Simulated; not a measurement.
# What HF and r²SCAN cost for C4H4Be

C4H4Be has 9 atoms, and is taken here as neutral and with spin multiplicity 1. A run at the r²SCAN-D4/def2-SVP level (85 basis functions) needed 2.6 s, on 1 thread of an Arm Neoverse V1.

Neighbour distances: C–C 1.41 to 1.72 Å, Be–C 1.76 to 2.02 Å, C–H 1.07 to 1.08 Å, Be–H 1.26 Å. Single points, run with an electronic-structure code. Each one ran with 1 thread of an Arm Neoverse V1.

| Method | Basis | Energy (hartree) | Wall time | Notes |
| --- | --- | --- | --- | --- |
| r²SCAN-D4 | def2-SVP (85 functions) | −169.17550 | 2.6 s | no search from other starts |
| HF | STO-3G (29 functions) | −166.17783 | 0.19 s |  |

No ratio is drawn from the two times, since the runs differ in settings.

The r²SCAN-D4/def2-SVP run was launched with `dft run input.yaml --threads 1 --pin off --max-ram 2610MiB --events-out events.jsonl --progress --plain --runs-dir runs`.

Each time is the wall time of a single run on a host shared with other jobs, which makes it rough. The times of the program are those of a development build of December 2026. Unless noted, its times include a search for a lower state from other starts. The results hold for the settings shown, and need not be converged.
